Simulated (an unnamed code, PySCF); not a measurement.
# The cost of calculations on C7H16O

C7H16O (SMILES CC(C)CC(C)(C)O) has 24 atoms, and is taken here as neutral and with spin multiplicity 1.

Neighbour distances: C–O 1.42 Å, C–C 1.53 to 1.54 Å, O–H 0.96 Å, C–H 1.09 to 1.10 Å. Single points, computed with the unnamed code. Each one ran with 4 threads of an Intel Xeon Platinum 8259CL (Cascade Lake).

| Method | Basis | Energy (hartree) | Wall time | Notes |
| --- | --- | --- | --- | --- |
| r²SCAN-D4 | def2-SVP (192 functions) | −351.13989 | 3.3 s | no search from other starts |
| HF | STO-3G (56 functions) | −345.03150 | 0.50 s |  |

No ratio is drawn from the two times, since the runs differ in settings.

Another geometry was used too. Neighbour distances: C–O 1.42 Å, C–C 1.53 to 1.54 Å, O–H 0.96 Å, C–H 1.09 Å. NMR calculation, run with PySCF 2.14.0 (with in-house routines). Settings: pcSseg-1 (216 functions); density fitting; continuum solvent, chloroform; PBE0. Result: mean C shielding 148.2 ppm, mean H shielding 30.52 ppm, HOMO–LUMO gap 8.97 eV.

The r²SCAN-D4/def2-SVP run was launched with `dft run input.yaml --threads 4 --pin off --max-ram 8700MiB --events-out events.jsonl --progress --plain --runs-dir runs`.

Each time is the wall time of a single run on a shared host, where other jobs can slow it. The unnamed code was a development build of December 2026, and later builds may differ in speed. Unless noted, its times include a search for a lower state from other starts. Results belong to these settings; their convergence is not shown here.
